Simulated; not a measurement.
# Timings for C2HGaS: r²SCAN, CCSD(T) and more

C2HGaS has 5 atoms, and is taken here as neutral and with spin multiplicity 1. A run at the CCSD(T)/def2-TZVP level (153 basis functions) took 48 s, on 1 thread of an Intel Xeon Platinum 8259CL (Cascade Lake). Every run below took under a minute.

Neighbour distances include: Ga–S 2.52 Å, Ga–C 2.32 Å, C–S 1.66 Å, C–C 1.24 Å. Single points, run with an electronic-structure code. Hardware for each run: 1 thread of an Intel Xeon Platinum 8259CL (Cascade Lake).
- PBE0 (def2-TZVPD, 183 functions; also forces): 11 s; energy −2399.38208 hartree, HOMO–LUMO gap 5.04 eV, dipole 2.31 D
- CCSD(T) (def2-TZVP, 153 functions; 16 frozen orbitals): 48 s; energy −2397.82843 hartree, correlation energy −0.72931 hartree

No cost ratio is given, since the runs differ in settings.

Another geometry was used too. Neighbour distances include: Ga–S 2.45 Å, Ga–C 2.47 Å, C–S 1.67 Å, C–C 1.23 Å. Single point, computed with an electronic-structure code. Settings: def2-SVP (83 functions); no search from other starts. r²SCAN-D4 took 2.4 s on 1 thread of an Intel Xeon Platinum 8259CL (Cascade Lake). Result: energy −2399.31159 hartree.

The CCSD(T)/def2-TZVP run was launched with `dft run input.yaml --threads 1 --pin off --max-ram 2610MiB --events-out events.jsonl --progress --plain --runs-dir runs`.

Times are wall-clock times, each measured once on a shared host, where other jobs can slow it. The program was a development build of December 2026, and later builds may differ in speed. Unless noted, its times include a search for a lower state from other starts. Results belong to these settings; their convergence is not shown here.
